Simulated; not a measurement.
# The cost of calculations on CH2F2GeSi

CH2F2GeSi (SMILES C=[Si]=[Ge]([F])[F]) has 7 atoms, and is taken here as neutral and with spin multiplicity 1. A run at the r²SCAN-D4/def2-SVP level (102 basis functions) needed 5.1 s, on 2 threads of an AMD EPYC (Zen 3).

Neighbour distances: Ge–Si 2.70 Å, Ge–F 1.87 to 1.88 Å, Si–C 1.76 Å, C–H 1.08 Å. Single points, computed with an electronic-structure code. Each run used 2 threads of an AMD EPYC (Zen 3).
- r²SCAN-D4 (def2-SVP, 102 functions; no search from other starts): 5.1 s; energy −2604.78728 hartree
- HF (STO-3G, 44 functions): 1.7 s; energy −2571.82563 hartree

No cost ratio is given, since the runs differ in settings.

The r²SCAN-D4/def2-SVP run was launched with `dft run input.yaml --threads 2 --pin off --max-ram 4350MiB --events-out events.jsonl --progress --plain --runs-dir runs`.

Times are wall-clock times, each measured once on a shared host, where other jobs can slow it. The program was a development build of December 2026, and later builds may differ in speed. Unless noted, its times include a search for a lower state from other starts. Results belong to these settings; their convergence is not shown here.
